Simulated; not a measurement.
# How long does CCSD(T) take for HfAlHCl4F2?

HfAlHCl4F2 has 9 atoms, and is taken here as neutral and with spin multiplicity 1. A run at the CCSD(T)/def2-TZVPP level (342 basis functions) needed 8.0 s, on one NVIDIA H100 GPU and 4 threads of an AMD EPYC 7R13 (Zen 3). Every run below took under ten seconds.

Neighbour distances include: Hf–Cl 2.31 to 2.65 Å, Hf–Al 3.36 Å, Hf–F 2.11 Å, Al–Cl 2.25 Å. Single points, run with an electronic-structure code. Settings: core potential. Each run used one NVIDIA H100 GPU and 4 threads of an AMD EPYC 7R13 (Zen 3).

| Method | Basis | Energy (hartree) | Correlation energy (hartree) | HOMO–LUMO gap (eV) | Wall time | Notes |
| --- | --- | --- | --- | --- | --- | --- |
| LDA | def2-TZVPP (342 functions) | −2323.84293 | – | – | 1.6 s |  |
| PBE-D4 | def2-TZVPP (342 functions) | −2331.16220 | – | – | 1.6 s |  |
| B97M-V | def2-TZVPP (342 functions) | −2331.62957 | – | – | 2.0 s |  |
| r²SCAN-D4 | def2-TZVPP (342 functions) | −2332.02413 | – | – | 1.8 s |  |
| B3LYP-D4 | def2-TZVPP (342 functions) | −2332.32875 | – | – | 1.5 s |  |
| PBE0-D4 | def2-TZVPP (342 functions) | −2331.29991 | – | 7.05 | 1.9 s |  |
| ωB97M-V | def2-TZVPP (342 functions) | −2331.99408 | – | – | 2.6 s |  |
| PBE-QIDH | def2-TZVPP (342 functions) | −2330.77837 | – | – | 2.3 s | 27 frozen orbitals |
| MP2 | def2-QZVPP (575 functions) | −2329.45394 | −1.83819 | – | 3.3 s | 27 frozen orbitals |
| RPA@PBE | def2-TZVPP (342 functions) | −2330.00909 | −2.58226 | – | 2.6 s | 27 frozen orbitals |
| CCSD(T) | def2-TZVPP (342 functions) | −2329.32661 | −1.78012 | – | 8.0 s | 27 frozen orbitals |

No ratio to PBE-D4/def2-TZVPP is drawn for the higher levels, because of different settings or a GPU on a shared host.

The CCSD(T)/def2-TZVPP run was launched with `dft run in.yaml --threads 4 --pin off --events-out ev --progress --plain --max-ram 63488MiB --backend cuda --devices 0, --max-vram 37GiB`.

Each time is the wall time of a single run on a shared host, where other jobs can slow it. Other jobs may have used the GPU too. The times of the program are those of a development build of December 2026. Unless noted, its times include a search for a lower state from other starts. Results belong to these settings; their convergence is not shown here.
